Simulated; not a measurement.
# Timings for SiH3O2: PBE, CCSD(T) and more

SiH3O2 has 6 atoms, and is taken here with a charge of +1 and with spin multiplicity 1. A run at the CCSD(T)/def2-TZVP level (117 basis functions) needed 41 s, on 1 thread of an Arm Neoverse V1.

Neighbour distances: Si–O 1.64 to 1.65 Å, Si–H 1.50 Å, O–H 0.96 Å. Single points, run with an electronic-structure code. Each run used 1 thread of an Arm Neoverse V1.
- PBE (def2-TZVP, 117 functions): 7.2 s; energy −441.26106 hartree, HOMO–LUMO gap 3.46 eV
- SVWN5 (def2-TZVP, 117 functions): 5.1 s; energy −439.33165 hartree, HOMO–LUMO gap 3.46 eV
- HF (def2-TZVP, 117 functions): 4.5 s; energy −440.24172 hartree, HOMO–LUMO gap 13.20 eV
- B3LYP (6-31G*, 55 functions): 3.3 s; energy −441.46612 hartree, HOMO–LUMO gap 5.25 eV
- MP2 (def2-TZVP, 117 functions; 7 frozen orbitals): 5.1 s; energy −440.82143 hartree, correlation energy −0.57971 hartree
- CCSD(T) (def2-TZVP, 117 functions; 7 frozen orbitals): 41 s; energy −440.85607 hartree, correlation energy −0.61434 hartree

At the same numerical settings on the same kind of machine, MP2/def2-TZVP took about 0.71 times as long as PBE/def2-TZVP. A ratio under one can come from fewer iterations or a quieter host. No ratio to PBE/def2-TZVP is drawn for B3LYP/6-31G* or CCSD(T)/def2-TZVP, since the runs differ in settings. MP2/def2-TZVP gives 94 % of the correlation energy of CCSD(T)/def2-TZVP.

The CCSD(T)/def2-TZVP run was launched with `dft run in.yaml --threads 1 --pin off --max-ram 2610MiB --events-out events.jsonl --progress --plain --runs-dir runs`.

Times are wall-clock times, each measured once on a host shared with other jobs, which makes it rough. The times of the program are those of a development build of December 2026. Unless noted, its times include a search for a lower state from other starts. The results hold for the settings shown, and need not be converged.
